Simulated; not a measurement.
# C4H8Cl3NSn: results and run times by method

C4H8Cl3NSn has 17 atoms, and is taken here with a charge of +1 and with spin multiplicity 2. A run at the PBE0-D4/def2-TZVP level (364 basis functions) needed 47 s, on 4 threads of an Arm Neoverse V2.

Neighbour distances include: Sn–Cl 2.35 to 2.38 Å, Sn–N 2.07 Å, C–N 1.47 Å, C–C 1.55 to 1.56 Å. Single points, run with an electronic-structure code. Settings: def2-TZVP (364 functions); unrestricted; no search from other starts; core potential. Each one ran with 4 threads of an Arm Neoverse V2.

| Method | Energy (hartree) | Wall time | Notes |
| --- | --- | --- | --- |
| PBE-D4 | −1806.00515 | 18 s | started from an earlier run |
| PBE0-D4 | −1806.14180 | 47 s |  |

No cost ratio is given, since the runs differ in settings.

The PBE0-D4 run was launched with `dft run in.yaml --threads 4 --pin off --events-out ev --progress --plain --max-ram 6963MiB`.

Times are wall-clock times, each measured once on a shared host, where other jobs can slow it. The program was a development build of December 2026, and later builds may differ in speed. Results belong to these settings; their convergence is not shown here.
